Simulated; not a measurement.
# What PBE and r²SCAN cost for YbOBr

The system is a crystal of composition YbOBr. A relaxation of cell and atoms at the r²SCAN level (6 atoms, 6×6×4 k mesh) took 7.6 min, on 2 threads of an Arm Neoverse V1, building on an earlier run. Every run below took under ten minutes.

Starting cell: 6 atoms, space group P4/nmm, edges of 3.859, 3.859 and 7.319 Å, angles of 90°, 18.16 Å³ per atom. Relaxation of cell and atoms, computed with an electronic-structure code. Further output: DOS, Bader charges, populations and fields on a grid. Settings: plane waves to 500 eV with PAW; a 6×6×4 k mesh; spin-polarised; started from an earlier run. r²SCAN took 7.6 min on 2 threads of an Arm Neoverse V1. Result: relaxed volume 20.40 Å³/atom, gap 0.28 eV, net moment 1.99 μB.

Another cell: 12 atoms, space group P4/nmm, edges of 4.070, 4.070 and 15.324 Å, angles of 90°, 21.16 Å³ per atom. Single point with forces, stress, DOS, Bader charges, populations and fields on a grid, computed with an electronic-structure code. Settings: plane waves to 420 eV with PAW; a 6×6×2 k mesh; spin-polarised; started from an earlier run. PBE+U (U = 3.78 eV on Yb) took 2.2 min on 2 threads of an Intel Xeon Platinum 8488C (Sapphire Rapids). Result: gap 0.06 eV, pressure −9.4 GPa, largest force 1.846 eV/Å.

The forces show that the atoms are well away from equilibrium.

The r²SCAN run was launched with `dft run input.yaml --threads 2 --pin off --max-ram 4096MiB --backend cpu --events-out ev --progress --plain --runs-dir out`.

Times are wall-clock times, each measured once on a host shared with other jobs, which makes it rough. The times of the program are those of a development build of December 2026. Gaps are read on the k mesh, which can miss the band edges. The results hold for the settings shown, and need not be converged.
